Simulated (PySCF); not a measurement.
# Timings for C7H8GeO: ωB97X-D and PBE0

C7H8GeO (SMILES [GeH3][O]c1cccc2c1C2) has 17 atoms, and is taken here as neutral and with spin multiplicity 1. An NMR calculation at the PBE0/pcSseg-1 level (217 basis functions) finished in 32 s in PySCF, on 1 thread of an Arm Neoverse V2. Every run below took under a minute.

Neighbour distances include: Ge–O 1.80 Å, C–O 1.34 Å, C–C 1.35 to 1.49 Å, Ge–H 1.53 to 1.54 Å. TDDFT calculation with polarisability, run with PySCF 2.14.0 (with in-house routines). Settings: def2-SVPD (265 functions); density fitting; continuum solvent, chloroform. ωB97X-D (6 singlets) took 58 s on 1 thread of an Arm Neoverse V2. Result: lowest singlet excitation 5.22 eV, HOMO–LUMO gap 9.94 eV.

The geometry is the same as above. NMR calculation, run with PySCF 2.14.0 (with in-house routines). Settings: pcSseg-1 (217 functions); density fitting; continuum solvent, dichloromethane. PBE0 took 32 s on 1 thread of an Arm Neoverse V2. Result: mean C shielding 71.0 ppm, mean H shielding 25.76 ppm, HOMO–LUMO gap 6.51 eV.

Each time is the wall time of a single run on a shared host, where other jobs can slow it. Results belong to these settings; their convergence is not shown here.
